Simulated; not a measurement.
# In2Ga3: results and run times by method

In2Ga3 has 5 atoms, and is taken here with a charge of +1 and with spin multiplicity 1. A run at the PBE0-D4/def2-TZVP level (244 basis functions) needed 14 s, on 4 threads of an Arm Neoverse V1, building on an earlier run. Every run below took under a minute.

Neighbour distances: In–In 3.51 Å, In–Ga 2.59 to 3.05 Å, Ga–Ga 2.64 to 2.75 Å. Single points, run with an electronic-structure code. Settings: def2-TZVP (244 functions); no search from other starts; core potential; started from an earlier run. Hardware for each run: 4 threads of an Arm Neoverse V1.

| Method | Energy (hartree) | HOMO–LUMO gap (eV) | Wall time |
| --- | --- | --- | --- |
| PBE-D4 | −6153.84926 | 0.40 | 4.9 s |
| PBE0-D4 | −6153.93301 | 1.61 | 14 s |

No ratio is drawn from the two times, because of a start from an earlier run.

The PBE0-D4 run was launched with `dft run in.yaml --threads 4 --pin off --events-out ev --progress --plain --max-ram 4787MiB`.

Each time is the wall time of a single run on a shared host, where other jobs can slow it. The times of the program are those of a development build of December 2026. The results hold for the settings shown, and need not be converged.
